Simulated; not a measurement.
# What PBE and CCSD(T) cost for C4H9I

C4H9I has 14 atoms, and is taken here with a charge of +1 and with spin multiplicity 2. A run at the CCSD(T)/def2-TZVPP level (300 basis functions) took 26 s, on one NVIDIA H100 GPU and 2 threads of an AMD EPYC 7R13 (Zen 3).

Neighbour distances: C–I 2.20 Å, C–C 1.51 Å, C–H 1.09 to 1.10 Å. Single points, run with an electronic-structure code. Settings: unrestricted; core potential. Each run used one NVIDIA H100 GPU and 2 threads of an AMD EPYC 7R13 (Zen 3).

| Method | Basis | Energy (hartree) | Correlation energy (hartree) | Wall time | Notes |
| --- | --- | --- | --- | --- | --- |
| PBE-D4 | def2-TZVPP (300 functions) | −455.05663 | – | 23 s |  |
| r²SCAN-D4 | def2-TZVPP (300 functions) | −455.30409 | – | 41 s |  |
| B3LYP-D4 | def2-TZVPP (300 functions) | −455.40405 | – | 42 s |  |
| PBE0-D4 | def2-TZVPP (300 functions) | −455.10945 | – | 39 s |  |
| ωB97M-V | def2-TZVPP (300 functions) | −455.17047 | – | 33 s |  |
| B2PLYP | def2-TZVPP (300 functions) | −454.96056 | – | 20 s | 8 frozen orbitals |
| MP2 | def2-QZVPP (580 functions) | −454.52680 | −1.38377 | 26 s | 8 frozen orbitals |
| CCSD(T) | def2-TZVPP (300 functions) | −454.36574 | −1.23187 | 26 s | 8 frozen orbitals |

No ratio to PBE-D4/def2-TZVPP is drawn for the higher levels, because of different settings or searches for a lower state.

The CCSD(T)/def2-TZVPP run was launched with `dft run in.yaml --threads 2 --pin off --events-out ev --progress --plain --max-ram 22528MiB --backend cuda --devices 0, --max-vram 18GiB`.

Times are wall-clock times, each measured once on a shared host, where other jobs can slow it. Other jobs may have used the GPU too. The times of the program are those of a development build of December 2026. Unless noted, its times include a search for a lower state from other starts. The results hold for the settings shown, and need not be converged.
